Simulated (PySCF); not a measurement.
CNdO: results and run times by method

CNdO has 3 atoms, and is taken here with a charge of +2 and with spin multiplicity 1. A run at the r²SCAN level (59 basis functions) took 1.8 s in PySCF, on 2 threads of an Arm Neoverse V1, building on an earlier run. Every run below took under ten seconds.

Neighbour distances: Nd–C 2.92 Å, C–O 1.12 Å. Single points with forces, computed with PySCF 2.14.0. Settings: Nd lcecp-0-SVP with ECP50, C def2-SVP, O def2-SVP (59 functions); density fitting; 4 f electrons in the core, outside the multiplicity; started from an earlier run. Each run used 2 threads of an Arm Neoverse V1.

Method  Energy (hartree)  HOMO–LUMO gap (eV)  Wall time
BP86    −140.45123        6.94                1.5 s
r²SCAN  −140.35887        7.79                1.8 s

No ratio is drawn from the two times, because of a start from an earlier run.

The r²SCAN run was launched with:
    OMP_NUM_THREADS=2 python run.py

Times are wall-clock times, each measured once on a host shared with other jobs, which makes it rough. The results hold for the settings shown, and need not be converged.
